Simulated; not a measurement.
# The cost of calculations on GeSi47C47

The system is a supercell of composition GeSi47C47. A run at the HSE06 level (95 atoms, 1×1×1 shifted k mesh) finished in 9.4 s, on one NVIDIA H100 GPU and 4 threads of an AMD EPYC 7R13 (Zen 3). Every run below took under ten seconds.

Cell: 95 atoms, edges of 10.718, 10.718 and 10.129 Å, angles of 90°, 90° and 120°, 10.61 Å³ per atom. Single points with forces, run with an electronic-structure code. Settings: a 1×1×1 shifted k mesh; no spin polarisation. Hardware for each run: one NVIDIA H100 GPU and 4 threads of an AMD EPYC 7R13 (Zen 3).

| Method | Basis | Gap (eV) | Largest force (eV/Å) | Wall time |
| --- | --- | --- | --- | --- |
| r²SCAN | PAW (an earlier set), 500 eV | 1.39 | 0.259 | 2.5 s |
| HSE06 | PAW (an earlier set), 420 eV | 1.88 | 0.321 | 9.4 s |

No cost ratio is given, since the runs differ in settings.

Times are wall-clock times, each measured once on a shared host, where other jobs can slow it. Other jobs may have used the GPU too. The program was a development build of December 2026, and later builds may differ in speed. Gaps lie between the cell's highest filled and lowest empty level on the k mesh. Results belong to these settings; their convergence is not shown here.
